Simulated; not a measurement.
# C3H7GeN3O at 3 levels of theory: results, times and hardware

C3H7GeN3O (SMILES N#CCC(=O)[NH][GeH2][NH2]) has 15 atoms, and is taken here as neutral and with spin multiplicity 1. A run at the CCSD(T)/def2-SVP level (165 basis functions) took 98 s, on 4 threads of an Arm Neoverse V1. Every run below took under five minutes.

Neighbour distances include: Ge–N 1.83 to 1.90 Å, C–O 1.22 Å, C–N 1.16 to 1.35 Å, C–C 1.46 to 1.55 Å. Single points, run with an electronic-structure code. Each run used 4 threads of an Arm Neoverse V1.

| Method | Basis | Energy (hartree) | Correlation energy (hartree) | Wall time | Notes |
| --- | --- | --- | --- | --- | --- |
| MP2 | def2-TZVPP (363 functions) | −2433.01146 | −1.56636 | 18 s | 16 frozen orbitals |
| CCSD(T) | def2-SVP (165 functions) | −2432.13516 | −1.37467 | 98 s | 16 frozen orbitals |

No cost ratio is given, since the runs differ in settings.

Another geometry was used too. Neighbour distances include: Ge–N 1.81 to 1.86 Å, C–O 1.22 Å, C–N 1.14 to 1.33 Å, C–C 1.44 to 1.53 Å. Single point, computed with an electronic-structure code. Settings: def2-SVP (165 functions); no search from other starts. r²SCAN-D4 took 2.7 s on 4 threads of an Arm Neoverse V1. Result: energy −2434.30754 hartree.

The CCSD(T)/def2-SVP run was launched with `dft run input.yaml --threads 4 --pin off --max-ram 7830MiB --events-out events.jsonl --progress --plain --runs-dir runs`.

Times are wall-clock times, each measured once on a host shared with other jobs, which makes it rough. The times of the program are those of a development build of December 2026. Unless noted, its times include a search for a lower state from other starts. Results belong to these settings; their convergence is not shown here.
